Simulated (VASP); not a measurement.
# SnH10O5Cl4: results and run times by method

The system is a periodic cell of composition SnH10O5Cl4. A run at the r²SCAN level (40 atoms, 3×3×3 k mesh) needed 4.3 min in VASP, on one NVIDIA H100 GPU and 4 MPI ranks on an AMD EPYC 7R13 (Zen 3). Every run below took under five minutes.

Cell: 40 atoms, space group C2/c, edges of 8.030, 8.030 and 8.776 Å, angles of 100.3°, 100.3° and 77.9°, 13.46 Å³ per atom. Single points with forces, stress and field gradients, computed with VASP 6.6.1. Settings: a 3×3×3 k mesh; no spin polarisation.
- PBEsol (plane waves to 520 eV with PAW (Cl, H, O, Sn_d)): 90 s on one NVIDIA H100 GPU and 1 MPI rank on an AMD EPYC 7R13 (Zen 3); gap 3.23 eV, pressure −1.3 GPa, largest force 0.346 eV/Å
- r²SCAN (plane waves to 580 eV with PAW (Cl, H, O, Sn_d)): 4.3 min on one NVIDIA H100 GPU and 4 MPI ranks on an AMD EPYC 7R13 (Zen 3); gap 3.83 eV, pressure −2.4 GPa, largest force 0.512 eV/Å

No cost ratio is given, since the runs differ in hardware and settings. The time of r²SCAN includes a first step with PBE, which took 2.1 min.

Each step of the r²SCAN run was launched with `mpirun -np 4 vasp_std > vasp.out`.

Each time is the wall time of a single run on a shared host, where other jobs can slow it. Other jobs may have used the GPU too. Gaps are read on the k mesh, which can miss the band edges. The results hold for the settings shown, and need not be converged.
